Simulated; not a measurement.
# Timings for MgBNH4: HF and r²SCAN

MgBNH4 has 7 atoms, and is taken here as neutral and with spin multiplicity 1. A run at the r²SCAN-D4/def2-SVP level (66 basis functions) needed 2.5 s, on 1 thread of an Intel Xeon at 2.5 GHz (Skylake/Cascade Lake). Every run below took under ten seconds.

Neighbour distances: Mg–N 1.89 Å, B–N 1.25 Å, Mg–H 1.60 Å, B–H 1.15 Å. No bond of normal length joins MgBNH2, H and H, which come within 0.82 Å. Single points, computed with an electronic-structure code. Each one ran with 1 thread of an Intel Xeon at 2.5 GHz (Skylake/Cascade Lake).
- r²SCAN-D4 (def2-SVP, 66 functions; no search from other starts): 2.5 s; energy −281.84649 hartree
- HF (STO-3G, 23 functions): 0.40 s; energy −277.52143 hartree

No ratio is drawn from the two times, since the runs differ in settings.

The r²SCAN-D4/def2-SVP run was launched with `dft run input.yaml --threads 1 --pin off --max-ram 2610MiB --events-out events.jsonl --progress --plain --runs-dir runs`.

Each time is the wall time of a single run on a host shared with other jobs, which makes it rough. The program was a development build of December 2026, and later builds may differ in speed. Unless noted, its times include a search for a lower state from other starts. Results belong to these settings; their convergence is not shown here.
